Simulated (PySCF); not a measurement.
# Timings for C7H6O: ωB97X and PBE0

C7H6O (SMILES O=c1cccccc1) has 14 atoms, and is taken here as neutral and with spin multiplicity 1. An NMR calculation at the PBE0/pcSseg-1 level (166 basis functions) needed 22 s in PySCF, on 1 thread of an Arm Neoverse V1. Every run below took under a minute.

Neighbour distances: C–O 1.23 Å, C–C 1.35 to 1.46 Å, C–H 1.08 Å. NMR calculations with field gradients, run with PySCF 2.14.0 (with in-house routines). Settings: pcSseg-1 (166 functions); density fitting. Each run used 1 thread of an Arm Neoverse V1.
- PBE0 (also a triplet excitation): 22 s; mean C shielding 35.3 ppm, mean H shielding 24.55 ppm, HOMO–LUMO gap 4.55 eV
- ωB97X: 27 s; mean C shielding 37.2 ppm, mean H shielding 24.68 ppm, HOMO–LUMO gap 8.62 eV

No ratio is drawn from the two times, since the runs differ in settings.

Each time is the wall time of a single run on a shared host, where other jobs can slow it. Results belong to these settings; their convergence is not shown here.
